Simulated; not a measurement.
# Timings for C4H6O3S: HF and r²SCAN

C4H6O3S (SMILES C=C1CCS(=O)(=O)O1) has 14 atoms, and is taken here as neutral and with spin multiplicity 1. A run at the r²SCAN-D4/def2-SVP level (146 basis functions) needed 2.4 s, on 4 threads of an Arm Neoverse V1.

Neighbour distances include: S–O 1.42 to 1.63 Å, C–S 1.81 Å, C–O 1.37 Å, C–C 1.32 to 1.52 Å. Single points, run with an electronic-structure code. Hardware for each run: 4 threads of an Arm Neoverse V1.

| Method | Basis | Energy (hartree) | Wall time | Notes |
| --- | --- | --- | --- | --- |
| r²SCAN-D4 | def2-SVP (146 functions) | −779.17066 | 2.4 s | no search from other starts |
| HF | STO-3G (50 functions) | −767.38824 | 0.22 s |  |

No ratio is drawn from the two times, since the runs differ in settings.

The r²SCAN-D4/def2-SVP run was launched with `dft run input.yaml --threads 4 --pin off --max-ram 7830MiB --events-out events.jsonl --progress --plain --runs-dir runs`.

Each time is the wall time of a single run on a shared host, where other jobs can slow it. The times of the program are those of a development build of December 2026. Unless noted, its times include a search for a lower state from other starts. The results hold for the settings shown, and need not be converged.
